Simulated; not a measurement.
# Timings for CoCl3: PBE and r²SCAN

The system is a crystal of composition CoCl3. A relaxation of cell and atoms at the r²SCAN level (4 atoms, 4×4×4 k mesh) took 53 s, on 1 thread of an Arm Neoverse V2. Every run below took under a minute.

Starting cell: 4 atoms, space group Fm-3m, edges of 5.214 Å, angles of 60°, 25.05 Å³ per atom. Relaxations of cell and atoms, computed with an electronic-structure code. Further output: populations. Settings: a 4×4×4 k mesh; spin-polarised.

| Method | Basis | Relaxed volume (Å³/atom) | Gap (eV) | Net moment (μB) | Wall time | Hardware |
| --- | --- | --- | --- | --- | --- | --- |
| PBE | PAW, 420 eV | 19.21 | none | 3.98 | 13 s | 1 thread, Intel Xeon Platinum 8581C (Emerald Rapids) |
| r²SCAN | PAW, 500 eV | 18.90 | none | 2.00 | 53 s | 1 thread, Arm Neoverse V2 |

No cost ratio is given, since the runs differ in hardware and settings.

The r²SCAN run was launched with `dft run input.yaml --threads 1 --pin off --max-ram 2560MiB --backend cpu --events-out ev --progress --plain --runs-dir out`.

Times are wall-clock times, each measured once on a shared host, where other jobs can slow it. The times of the program are those of a development build of December 2026. Some runs may not have reached the lowest state. Results belong to these settings; their convergence is not shown here.
